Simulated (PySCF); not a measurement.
# Timings for C5H8OSi: mPW1PW91 and PBE0

C5H8OSi (SMILES C=CO[SiH2]C#CC) has 15 atoms, and is taken here as neutral and with spin multiplicity 1. An NMR calculation at the PBE0/pcSseg-1 level (166 basis functions) took 15 s in PySCF, on 1 thread of an AMD EPYC 7R13 (Zen 3).

Neighbour distances include: Si–O 1.68 Å, Si–C 1.82 Å, C–O 1.35 Å, C–C 1.22 to 1.45 Å. NMR calculations, computed with PySCF 2.14.0 (with in-house routines). Settings: pcSseg-1 (166 functions); density fitting.
- PBE0 (continuum solvent, benzene): 15 s on 1 thread of an AMD EPYC 7R13 (Zen 3); mean C shielding 92.8 ppm, mean H shielding 27.29 ppm, HOMO–LUMO gap 6.61 eV
- mPW1PW91: 48 s on 1 thread of an Intel Xeon at 2.5 GHz; mean C shielding 92.2 ppm, mean H shielding 27.43 ppm, HOMO–LUMO gap 6.55 eV

No cost ratio is given, since the runs differ in hardware and settings.

Times are wall-clock times, each measured once on a host shared with other jobs, which makes it rough. The results hold for the settings shown, and need not be converged.
